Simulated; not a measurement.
# What HF and r²SCAN cost for CH2GeSn

CH2GeSn (SMILES [CH]1=[Ge]=[SnH]1) has 5 atoms, and is taken here as neutral and with spin multiplicity 1. A run at the r²SCAN-D4/def2-SVP level (82 basis functions) took 5.5 s, on 2 threads of an Intel Xeon Platinum 8259CL (Cascade Lake). Every run below took under ten seconds.

Neighbour distances include: Sn–Ge 3.01 Å, Sn–C 2.12 Å, Ge–C 1.83 Å, Sn–H 1.91 Å. Single points, computed with an electronic-structure code. Hardware for each run: 2 threads of an Intel Xeon Platinum 8259CL (Cascade Lake).

| Method | Basis | Energy (hartree) | Wall time | Notes |
| --- | --- | --- | --- | --- |
| r²SCAN-D4 | def2-SVP (82 functions) | −2330.31819 | 5.5 s | no search from other starts; core potential |
| HF | STO-3G (52 functions) | −8053.47939 | 4.0 s |  |

No ratio is drawn from the two times, since the runs differ in settings. A busy host probably lengthened the run of HF/STO-3G.

The r²SCAN-D4/def2-SVP run was launched with `dft run input.yaml --threads 2 --pin off --max-ram 4350MiB --events-out events.jsonl --progress --plain --runs-dir runs`.

Each time is the wall time of a single run on a shared host, where other jobs can slow it. The times of the program are those of a development build of December 2026. Unless noted, its times include a search for a lower state from other starts. Results belong to these settings; their convergence is not shown here.
